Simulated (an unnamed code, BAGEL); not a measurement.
# CH4BFO: results and run times by method

CH4BFO has 8 atoms, and is taken here with a charge of +1 and with spin multiplicity 2. A run at the PBE0/def2-TZVPD level (190 basis functions) finished in 89 s in the unnamed code, on 1 thread of an Intel Xeon at 2.5 GHz (Skylake/Cascade Lake). Every run below took under five minutes.

Neighbour distances include: B–F 1.35 Å, B–O 1.35 Å, B–C 1.56 Å, O–H 0.97 Å. Single point, run with the unnamed code. Settings: def2-TZVPD (190 functions); unrestricted. PBE0 took 89 s on 1 thread of an Intel Xeon at 2.5 GHz (Skylake/Cascade Lake). Result: energy −239.94561 hartree.

Another geometry was used too. Neighbour distances include: B–F 1.34 Å, B–O 1.35 Å, B–C 1.56 Å, O–H 0.96 Å. Single point, run with BAGEL 1.2.2. Settings: 6-311+G** (112 functions); unrestricted; density fitting with qzvpp-jkfit. HF took 3.6 s on 1 thread of an Arm Neoverse V1. Result: energy −238.94386 hartree.

The PBE0/def2-TZVPD run was launched with `dft run input.yaml --threads 1 --pin off --max-ram 2610MiB --events-out events.jsonl --progress --plain --runs-dir runs`.

Each time is the wall time of a single run on a shared host, where other jobs can slow it. The times of the unnamed code are those of a development build of December 2026. Unless noted, its times include a search for a lower state from other starts. Results belong to these settings; their convergence is not shown here.
